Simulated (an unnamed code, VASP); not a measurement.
# Timings for ErCu5: PBE and r²SCAN

The system is a crystal of composition ErCu5. A run at the r²SCAN level (6 atoms, 6×6×6 k mesh) finished in 95 min in VASP, with 1 MPI rank on an AMD EPYC (Zen 5).

Starting cell: 6 atoms, space group F-43m, edges of 4.897 Å, angles of 60°, 13.84 Å³ per atom. Relaxation of cell and atoms, run with the unnamed code. Settings: plane waves to 770 eV with PAW (another set); a 4×4×4 k mesh; no spin polarisation; PBE. Result: relaxed volume 14.36 Å³/atom, no gap.

Another cell: 6 atoms, space group F-43m, edges of 4.937 Å, angles of 60°, 14.18 Å³ per atom. Single point with populations, run with VASP 6.6.1. Settings: plane waves to 800 eV with PAW (Cu, Er); a 6×6×6 k mesh; spin-polarised. r²SCAN took 95 min with 1 MPI rank on an AMD EPYC (Zen 5). Result: no gap, pressure −0.8 GPa, net moment 2.93 μB.

The time of r²SCAN includes a first step with PBE, which took 36 min.

Each step of the r²SCAN run was launched with `mpirun -np 1 vasp_std > vasp.out`.

Each time is the wall time of a single run on a host shared with other jobs, which makes it rough. The unnamed code was a development build of December 2026. Some runs may not have reached the lowest state. Results belong to these settings; their convergence is not shown here.
